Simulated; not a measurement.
# How long does CCSD(T) take for C4H7NOSi?

C4H7NOSi (SMILES Cc1ocnc1[SiH3]) has 14 atoms, and is taken here as neutral and with spin multiplicity 1. A run at the CCSD(T)/def2-SVP level (137 basis functions) finished in 31 s, on 2 threads of an Intel Xeon Platinum 8488C (Sapphire Rapids). Every run below took under a minute.

Neighbour distances include: Si–C 1.87 Å, C–O 1.36 to 1.37 Å, C–N 1.29 to 1.40 Å, C–C 1.37 to 1.48 Å. Single points, computed with an electronic-structure code. Each run used 2 threads of an Intel Xeon Platinum 8488C (Sapphire Rapids).

| Method | Basis | Energy (hartree) | Correlation energy (hartree) | Wall time | Notes |
| --- | --- | --- | --- | --- | --- |
| MP2 | def2-TZVPP (326 functions) | −575.09221 | −1.19792 | 13 s | 11 frozen orbitals |
| CCSD(T) | def2-SVP (137 functions) | −574.53095 | −1.06384 | 31 s | 11 frozen orbitals |

No ratio is drawn from the two times, since the runs differ in settings.

Another geometry was used too. Neighbour distances include: Si–C 1.87 Å, C–O 1.34 to 1.36 Å, C–N 1.29 to 1.38 Å, C–C 1.37 to 1.48 Å. Single point, computed with an electronic-structure code. Settings: def2-SVP (137 functions); no search from other starts. r²SCAN-D4 took 2.3 s on 2 threads of an Intel Xeon Platinum 8488C (Sapphire Rapids). Result: energy −575.59943 hartree, HOMO–LUMO gap 5.22 eV.

The CCSD(T)/def2-SVP run was launched with `dft run input.yaml --threads 2 --pin off --max-ram 5220MiB --events-out events.jsonl --progress --plain --runs-dir runs`.

Each time is the wall time of a single run on a shared host, where other jobs can slow it. The times of the program are those of a development build of December 2026. Unless noted, its times include a search for a lower state from other starts. Results belong to these settings; their convergence is not shown here.
